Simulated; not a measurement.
# The cost of calculations on C6H6BrP

C6H6BrP (SMILES Cc1cpccc1Br) has 14 atoms, and is taken here as neutral and with spin multiplicity 1. A run at the CCSD(T)/def2-SVP level (164 basis functions) took 18 s, on 4 threads of an Intel Xeon 6975P-C (Granite Rapids). Every run below took under a minute.

Neighbour distances: C–Br 1.91 Å, C–P 1.75 Å, C–C 1.40 to 1.51 Å, C–H 1.10 to 1.11 Å. Single points, run with an electronic-structure code. Each one ran with 4 threads of an Intel Xeon 6975P-C (Granite Rapids).

| Method | Basis | Energy (hartree) | Correlation energy (hartree) | Wall time | Notes |
| --- | --- | --- | --- | --- | --- |
| MP2 | def2-TZVPP (360 functions) | −3145.31657 | −1.39229 | 10 s | 20 frozen orbitals |
| CCSD(T) | def2-SVP (164 functions) | −3144.48167 | −1.24106 | 18 s | 20 frozen orbitals |

No ratio is drawn from the two times, since the runs differ in settings.

Another geometry was used too. Neighbour distances: C–Br 1.92 Å, C–P 1.73 Å, C–C 1.38 to 1.50 Å, C–H 1.08 to 1.09 Å. Single point, computed with an electronic-structure code. Settings: def2-SVP (164 functions); no search from other starts. r²SCAN-D4 took 1.3 s on 4 threads of an Intel Xeon 6975P-C (Granite Rapids). Result: energy −3146.99694 hartree.

The CCSD(T)/def2-SVP run was launched with `dft run input.yaml --threads 4 --pin off --max-ram 7830MiB --events-out events.jsonl --progress --plain --runs-dir runs`.

Each time is the wall time of a single run on a shared host, where other jobs can slow it. The times of the program are those of a development build of December 2026. Unless noted, its times include a search for a lower state from other starts. Results belong to these settings; their convergence is not shown here.
